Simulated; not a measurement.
C2H6BInO: results and run times by method

C2H6BInO (SMILES BC(=C)[O][InH2]) has 11 atoms, and is taken here as neutral and with spin multiplicity 1. A run at the CCSD(T)/def2-TZVPP level (258 basis functions) needed 2.5 min, on 4 threads of an Intel Xeon Platinum 8259CL (Cascade Lake).

Neighbour distances include: In–O 2.01 Å, C–O 1.35 Å, C–C 1.35 Å, B–C 1.55 Å. Single points, computed with an electronic-structure code. Settings: core potential. Each one ran with 4 threads of an Intel Xeon Platinum 8259CL (Cascade Lake).

Method     Basis                       Energy (hartree)  Correlation energy (hartree)  HOMO–LUMO gap (eV)  Dipole (D)  Wall time  Notes
LDA        def2-TZVPP (258 functions)  −368.14625        –                             2.95                –           1.6 s
revPBE-D4  def2-TZVPP (258 functions)  −370.06212        –                             3.02                –           2.3 s
B97M-V     def2-TZVPP (258 functions)  −370.04093        –                             3.32                –           9.0 s
r²SCAN     def2-TZVPP (258 functions)  −370.00861        –                             –                   2.90        4.5 s      also forces
HSE06-D4   def2-TZVPP (258 functions)  −369.81705        –                             4.13                –           3.7 s
LC-ωPBE    def2-TZVPP (258 functions)  −369.94592        –                             9.33                –           3.1 s
PBE0-D4    def2-TZVPP (258 functions)  −369.82908        –                             4.88                –           3.1 s
PBE-QIDH   def2-TZVPP (258 functions)  −369.58849        –                             –                   –           7.0 s      8 frozen orbitals
MP2        def2-QZVPP (490 functions)  −369.19540        −1.18231                      –                   –           26 s       8 frozen orbitals
RPA@PBE    def2-TZVPP (258 functions)  −369.44724        −1.51642                      –                   –           7.0 s      8 frozen orbitals
CCSD(T)    def2-TZVPP (258 functions)  −369.02045        −1.01744                      –                   –           2.5 min    8 frozen orbitals

On like hardware and at like settings, PBE-QIDH/def2-TZVPP took about 4.5 times as long as LDA/def2-TZVPP, RPA@PBE/def2-TZVPP about 4.5 times and CCSD(T)/def2-TZVPP about 97 times. No ratio to LDA/def2-TZVPP is drawn for r²SCAN/def2-TZVPP or MP2/def2-QZVPP, since the runs differ in settings.

The CCSD(T)/def2-TZVPP run was launched with:
    dft run in.yaml --threads 4 --pin off --events-out ev --progress --plain --max-ram 10444MiB

Each time is the wall time of a single run on a shared host, where other jobs can slow it. The program was a development build of December 2026, and later builds may differ in speed. Unless noted, its times include a search for a lower state from other starts. Results belong to these settings; their convergence is not shown here.
